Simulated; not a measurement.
# The cost of calculations on GaAlBSiH4

GaAlBSiH4 has 8 atoms, and is taken here with a charge of +1 and with spin multiplicity 1. A run at the CCSD(T)/def2-SVP level (102 basis functions) finished in 13 s, on 2 threads of an Intel Xeon Platinum 8259CL (Cascade Lake). Every run below took under a minute.

Neighbour distances include: Ga–Si 2.85 Å, B–Si 1.98 Å, Al–B 2.26 Å, Si–H 1.51 Å. Single points, computed with an electronic-structure code. Hardware for each run: 2 threads of an Intel Xeon Platinum 8259CL (Cascade Lake).
- PBE0 (def2-TZVPD, 213 functions; also forces): 14 s; energy −2483.22905 hartree, HOMO–LUMO gap 2.61 eV
- MP2 (def2-TZVPP, 219 functions; 20 frozen orbitals): 15 s; energy −2481.33244 hartree, correlation energy −0.47500 hartree
- CCSD(T) (def2-SVP, 102 functions; 20 frozen orbitals): 13 s; energy −2480.87864 hartree, correlation energy −0.48313 hartree

No ratio to PBE0/def2-TZVPD is drawn for MP2/def2-TZVPP or CCSD(T)/def2-SVP, since the runs differ in settings.

Another geometry was used too. Neighbour distances include: Ga–Si 2.76 Å, B–Si 2.03 Å, Al–B 2.41 Å, Si–H 1.50 Å. Single point, computed with an electronic-structure code. Settings: def2-SVP (102 functions); no search from other starts. r²SCAN-D4 took 2.0 s on 2 threads of an Intel Xeon Platinum 8259CL (Cascade Lake). Result: energy −2483.19376 hartree, HOMO–LUMO gap 1.27 eV.

The CCSD(T)/def2-SVP run was launched with `dft run input.yaml --threads 2 --pin off --max-ram 4350MiB --events-out events.jsonl --progress --plain --runs-dir runs`.

Times are wall-clock times, each measured once on a shared host, where other jobs can slow it. The program was a development build of December 2026, and later builds may differ in speed. Unless noted, its times include a search for a lower state from other starts. Results belong to these settings; their convergence is not shown here.
